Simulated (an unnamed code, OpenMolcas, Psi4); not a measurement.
# Timings for GaH2I: PBE, CCSD(T) and more

GaH2I has 4 atoms, and is taken here as neutral and with spin multiplicity 1. A run at the CCSD(T)/def2-TZVPP level (126 basis functions) took 7.5 s in the unnamed code, on 4 threads of an Arm Neoverse V2, building on an earlier run.

Neighbour distances: Ga–I 2.51 Å, Ga–H 1.57 Å. Single points, run with the unnamed code. Settings: no search from other starts; core potential; started from an earlier run. Each one ran with 4 threads of an Arm Neoverse V2.

| Method | Basis | Energy (hartree) | Correlation energy (hartree) | HOMO–LUMO gap (eV) | Wall time | Notes |
| --- | --- | --- | --- | --- | --- | --- |
| PBE-D4 | def2-TZVP (110 functions) | −2223.49125 | – | 3.57 | 0.55 s |  |
| revPBE-D4 | def2-TZVP (110 functions) | −2223.70557 | – | 3.64 | 0.55 s |  |
| r²SCAN-D4 | def2-TZVP (110 functions) | −2223.90388 | – | 4.10 | 1.1 s |  |
| HF | def2-TZVP (110 functions) | −2221.11826 | – | 10.68 | 0.40 s |  |
| HSE06-D4 | def2-TZVP (110 functions) | −2223.55722 | – | 4.68 | 0.80 s |  |
| LC-ωPBE | def2-TZVP (110 functions) | −2223.58574 | – | 10.03 | 0.70 s |  |
| ωB97M-V | def2-TZVP (110 functions) | −2223.66896 | – | 9.24 | 2.4 s |  |
| MP2 | def2-TZVP (110 functions) | −2221.83596 | −0.71768 | – | 0.60 s | 13 frozen orbitals |
| RPA@PBE | def2-TZVP (110 functions) | −2222.05228 | −0.97540 | – | 1.1 s | 13 frozen orbitals |
| CCSD(T) | def2-TZVPP (126 functions) | −2221.83921 | −0.72064 | – | 7.5 s | 13 frozen orbitals |

No ratio to PBE-D4/def2-TZVP is drawn for the higher levels, because of different settings or a start from an earlier run.

Another geometry was used too. Neighbour distances: Ga–I 2.49 Å, Ga–H 1.55 Å. Single points, run with Psi4 1.11. Settings: core potential.

| Method | Basis | Energy (hartree) | Correlation energy (hartree) | HOMO–LUMO gap (eV) | Dipole (D) | Hardware | Notes |
| --- | --- | --- | --- | --- | --- | --- | --- |
| HSE06 | def2-SVPD (89 functions) | −2223.29788 | – | 4.71 | 1.22 | 1 thread, AMD EPYC 9B45 (Zen 5) | also forces |
| MP2 | def2-TZVP (110 functions) | −2221.83592 | −0.71820 | – | – | 1 thread, Intel Xeon Platinum 8581C (Emerald Rapids) | 13 frozen orbitals; fitted SCF |
| MP4 | def2-SVP (68 functions) | −2221.21618 | −0.35702 | – | – | 1 thread, Intel Xeon 6975P-C (Granite Rapids) | 13 frozen orbitals; density fitting |

No ratio to HSE06/def2-SVPD is drawn for MP2/def2-TZVP or MP4/def2-SVP, since the runs differ in hardware and settings.

The geometry is the same as just above. Single points with forces, run with OpenMolcas 26.06. Hardware for each run: 1 thread of an Arm Neoverse V2.

| Method | Basis | Energy (hartree) | Correlation energy (hartree) | HOMO–LUMO gap (eV) | Dipole (D) | Notes |
| --- | --- | --- | --- | --- | --- | --- |
| PBE | def2-SVP (68 functions) | −2223.22830 | – | 3.61 | 1.06 | core potential |
| r²SCAN | 6-311G** (118 functions) | −8845.51290 | – | 4.20 | 1.32 |  |
| HF | def2-SVP (68 functions) | −2220.85924 | – | 10.79 | 1.61 | core potential |
| PBE0 | def2-SVP (68 functions) | −2223.29962 | – | 5.50 | 1.29 | core potential |
| MP2 | def2-TZVPPD (147 functions) | −2221.84731 | −0.72859 | – | – | 13 frozen orbitals; core potential |

The CCSD(T)/def2-TZVPP run was launched with `dft run in.yaml --threads 4 --pin off --events-out ev --progress --plain --max-ram 3916MiB`.

Each time is the wall time of a single run on a host shared with other jobs, which makes it rough. The times of the unnamed code are those of a development build of December 2026. Results belong to these settings; their convergence is not shown here.
